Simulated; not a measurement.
C2H4Li: results and run times by method

C2H4Li has 7 atoms, and is taken here with a charge of +1 and with spin multiplicity 1. A run at the r²SCAN-D4/def2-SVP level (57 basis functions) took 0.62 s, on 2 threads of an Intel Xeon Platinum 8488C (Sapphire Rapids). Every run below took under ten seconds.

Neighbour distances: C–C 1.20 Å, Li–C 2.33 Å, C–H 1.06 Å. No bond of normal length joins C2H2Li, H and H, which come within 0.84 Å. Single points, run with an electronic-structure code. Hardware for each run: 2 threads of an Intel Xeon Platinum 8488C (Sapphire Rapids).

Method     Basis                    Energy (hartree)  Wall time  Notes
r²SCAN-D4  def2-SVP (57 functions)  −85.68619         0.62 s     no search from other starts
HF         STO-3G (19 functions)    −84.16449         0.08 s

No cost ratio is given, since the runs differ in settings.

The r²SCAN-D4/def2-SVP run was launched with:
    dft run input.yaml --threads 2 --pin off --max-ram 4350MiB --events-out events.jsonl --progress --plain --runs-dir runs

Each time is the wall time of a single run on a host shared with other jobs, which makes it rough. The program was a development build of December 2026, and later builds may differ in speed. Unless noted, its times include a search for a lower state from other starts. Results belong to these settings; their convergence is not shown here.
